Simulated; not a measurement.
# C2H2Si: results and run times by method

C2H2Si has 5 atoms, and is taken here as neutral and with spin multiplicity 1. A run at the CCSD(T)/def2-TZVP level (111 basis functions) needed 2.5 s, on 1 thread of an AMD EPYC 9R45 (Zen 5). Every run below took under ten seconds.

Neighbour distances: Si–C 1.85 Å, C–C 1.22 Å, Si–H 1.53 Å, C–H 1.08 Å. Single points, computed with an electronic-structure code. Settings: def2-TZVP (111 functions). Each one ran with 1 thread of an AMD EPYC 9R45 (Zen 5).
- PBE: 0.70 s; energy −366.56138 hartree
- HF: 0.40 s; energy −365.74964 hartree
- B3LYP: 0.84 s; energy −366.83992 hartree
- ωB97M-V: 2.8 s; energy −366.76520 hartree
- MP2 (7 frozen orbitals): 0.80 s; energy −366.14103 hartree, correlation energy −0.39138 hartree
- CCSD(T) (7 frozen orbitals): 2.5 s; energy −366.19031 hartree, correlation energy −0.44066 hartree

No ratio to PBE is drawn for the higher levels, because of different settings or a very short run. MP2 gives 89 % of the correlation energy of CCSD(T).

The CCSD(T) run was launched with `dft run molecule.yaml --threads 1 --pin off --max-ram 3480MiB --events-out events.jsonl --progress --plain --runs-dir runs`.

Times are wall-clock times, each measured once on a host shared with other jobs, which makes it rough. The program was a development build of December 2026, and later builds may differ in speed. Unless noted, its times include a search for a lower state from other starts. The results hold for the settings shown, and need not be converged.
